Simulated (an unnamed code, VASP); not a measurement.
# MoIr: results and run times by method

The system is a crystal of composition MoIr. A run at the B3LYP level (2 atoms, 6×6×3 k mesh) needed 9.7 min in VASP, with 1 MPI rank on an Intel Xeon Platinum 8559C (Emerald Rapids).

Cell: 2 atoms, space group P-6m2, edges of 2.792, 2.792 and 4.470 Å, angles of 90°, 90° and 120°, 15.09 Å³ per atom. Single points with forces and stress, computed with VASP 6.6.1. Settings: no spin polarisation.

| Method | Basis | k mesh | Gap (eV) | Pressure (GPa) | Wall time | Hardware |
| --- | --- | --- | --- | --- | --- | --- |
| PBE | PAW (Ir, Mo_sv), 520 eV | 11×11×6 | none | −1.6 | 58 s | 1 MPI rank, Intel Xeon Platinum 8375C (Ice Lake) |
| r²SCAN | PAW (Ir, Mo_sv), 520 eV | 9×9×4 | none | −5.7 | 85 s | 1 MPI rank, AMD EPYC 9R14 (Zen 4) |
| HF | PAW (Ir, Mo_sv), 400 eV | 6×6×3 | none | −4.8 | 14 min | 1 MPI rank, Intel Xeon 6975P-C (Granite Rapids) |
| B3LYP | PAW (Ir, Mo_sv), 400 eV | 6×6×3 | none | 4.0 | 9.7 min | 1 MPI rank, Intel Xeon Platinum 8559C (Emerald Rapids) |

No ratio to PBE is drawn for r²SCAN or B3LYP, since the runs differ in hardware and settings. The times of r²SCAN, HF and B3LYP include a first step with PBE, which took 14 s, 3.8 s and 4.5 s.

The starting cell is the same as above. Relaxations of cell and atoms, computed with the unnamed code. Settings: plane waves to 420 eV with PAW; no spin polarisation.

| Method | k mesh | Relaxed volume (Å³/atom) | Gap (eV) | Notes |
| --- | --- | --- | --- | --- |
| PBE | 24×24×12 | 14.98 | none |  |
| HF | 6×6×3 | 14.79 | none |  |
| B3LYP | 6×6×3 | 15.21 | none | also fields on a grid |

No ratio to PBE is drawn for B3LYP, since the runs differ in hardware and settings.

The cell is the same as at the start above. Single points with forces and stress, computed with the unnamed code. Settings: plane waves to 420 eV with PAW; no spin polarisation.

| Method | k mesh | Gap (eV) | Pressure (GPa) |
| --- | --- | --- | --- |
| PBE | 11×11×6 | none | −2.0 |
| HSE06 | 6×6×4 | none | −12.0 |

Each step of the B3LYP (VASP) run was launched with `mpirun -np 1 vasp_std > vasp.out`.

Times are wall-clock times, each measured once on a shared host, where other jobs can slow it. The unnamed code was a development build of December 2026. The 6×6×3 mesh is coarse, and a denser one would cost more. Results belong to these settings; their convergence is not shown here.
